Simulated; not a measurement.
# What HF and r²SCAN cost for CH2ClI

CH2ClI (SMILES Cl.[CH]I) has 5 atoms, and is taken here as neutral and with spin multiplicity 1. A run at the r²SCAN-D4/def2-SVP level (68 basis functions) took 1.6 s, on 1 thread of an Intel Xeon Platinum 8259CL (Cascade Lake). Every run below took under ten seconds.

Neighbour distances: C–I 2.03 Å, Cl–H 1.28 Å, C–H 1.10 Å. No bond of normal length joins CHI and HCl, which come within 3.11 Å. Single points, computed with an electronic-structure code. Each run used 1 thread of an Intel Xeon Platinum 8259CL (Cascade Lake).
- r²SCAN-D4 (def2-SVP, 68 functions; no search from other starts; core potential): 1.6 s; energy −796.94085 hartree
- HF (STO-3G, 43 functions): 0.64 s; energy −7343.64484 hartree

No ratio is drawn from the two times, since the runs differ in settings.

The r²SCAN-D4/def2-SVP run was launched with `dft run input.yaml --threads 1 --pin off --max-ram 2610MiB --events-out events.jsonl --progress --plain --runs-dir runs`.

Times are wall-clock times, each measured once on a shared host, where other jobs can slow it. The program was a development build of December 2026, and later builds may differ in speed. Unless noted, its times include a search for a lower state from other starts. The results hold for the settings shown, and need not be converged.
